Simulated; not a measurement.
Timings for BN2F3: PBE, CCSD(T) and more

BN2F3 (SMILES FB(F)F.N#N) has 6 atoms, and is taken here as neutral and with spin multiplicity 1. A run at the CCSD(T)/def2-TZVPPD level (231 basis functions) took 2.6 min, on 4 threads of an Arm Neoverse V1.

Neighbour distances: N–N 1.09 Å, B–F 1.31 Å. No bond of normal length joins N2 and BF3, which come within 2.85 Å. Single points, computed with an electronic-structure code. Each run used 4 threads of an Arm Neoverse V1.

Method     Basis                        Energy (hartree)  Correlation energy (hartree)  Wall time  Notes
BLYP-D4    def2-TZVPPD (231 functions)  −434.25048        –                             1.9 s
PBE-D4     def2-TZVPPD (231 functions)  −433.84333        –                             1.6 s
B97M-V     def2-TZVPPD (231 functions)  −434.17189        –                             6.0 s
r²SCAN-D4  def2-TZVPPD (231 functions)  −434.08961        –                             3.0 s
HF         STO-3G (30 functions)        −426.15778        –                             0.15 s
B3LYP-D4   def2-TZVPPD (231 functions)  −434.29492        –                             2.2 s
HSE06-D4   def2-TZVPPD (231 functions)  −433.82339        –                             2.1 s
ωB97M-V    def2-TZVPPD (231 functions)  −434.19142        –                             6.0 s
B2PLYP     def2-TZVPPD (231 functions)  −434.04394        –                             4.4 s      6 frozen orbitals
MP2        def2-QZVPPD (387 functions)  −433.66548        −1.31205                      23 s       6 frozen orbitals
CCSD(T)    def2-TZVPPD (231 functions)  −433.59071        −1.25557                      2.6 min    6 frozen orbitals

On like hardware and at like settings, ωB97M-V/def2-TZVPPD took about 3.9 times as long as PBE-D4/def2-TZVPPD, B2PLYP/def2-TZVPPD about 2.8 times and CCSD(T)/def2-TZVPPD about 100 times. No ratio to PBE-D4/def2-TZVPPD is drawn for MP2/def2-QZVPPD, since the runs differ in settings.

The CCSD(T)/def2-TZVPPD run was launched with:
    dft run in.yaml --threads 4 --pin off --events-out ev --progress --plain --max-ram 9574MiB

Times are wall-clock times, each measured once on a host shared with other jobs, which makes it rough. The times of the program are those of a development build of December 2026. Unless noted, its times include a search for a lower state from other starts. The results hold for the settings shown, and need not be converged.
